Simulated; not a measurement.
# The cost of calculations on SiSbH3F

SiSbH3F (SMILES [F][SbH][SiH2-]) has 6 atoms, and is taken here with a charge of −1 and with spin multiplicity 1. A run at the CCSD(T)/def2-SVPD level (103 basis functions) took 42 s, on 1 thread of an AMD EPYC (Zen 3). Every run below took under a minute.

Neighbour distances: Si–Sb 2.63 Å, Sb–F 2.05 Å, Sb–H 1.74 Å, Si–H 1.54 to 1.55 Å. Single points, run with an electronic-structure code. Settings: core potential. Each one ran with 1 thread of an AMD EPYC (Zen 3).

| Method | Basis | Energy (hartree) | Correlation energy (hartree) | Wall time | Notes |
| --- | --- | --- | --- | --- | --- |
| MP2 | def2-TZVPPD (195 functions) | −630.19924 | −0.74906 | 17 s | 10 frozen orbitals |
| CCSD(T) | def2-SVPD (103 functions) | −629.72279 | −0.50086 | 42 s | 10 frozen orbitals |

No ratio is drawn from the two times, since the runs differ in settings.

Another geometry was used too. Neighbour distances: Si–Sb 2.53 Å, Sb–F 2.13 Å, Sb–H 1.81 Å, Si–H 1.52 Å. Single point, run with an electronic-structure code. Settings: def2-SVPD (103 functions); no search from other starts; core potential. r²SCAN-D4 took 6.9 s on 1 thread of an AMD EPYC (Zen 3). Result: energy −631.29073 hartree, HOMO–LUMO gap 2.13 eV.

The CCSD(T)/def2-SVPD run was launched with `dft run input.yaml --threads 1 --pin off --max-ram 2610MiB --events-out events.jsonl --progress --plain --runs-dir runs`.

Each time is the wall time of a single run on a host shared with other jobs, which makes it rough. The times of the program are those of a development build of December 2026. Unless noted, its times include a search for a lower state from other starts. Results belong to these settings; their convergence is not shown here.
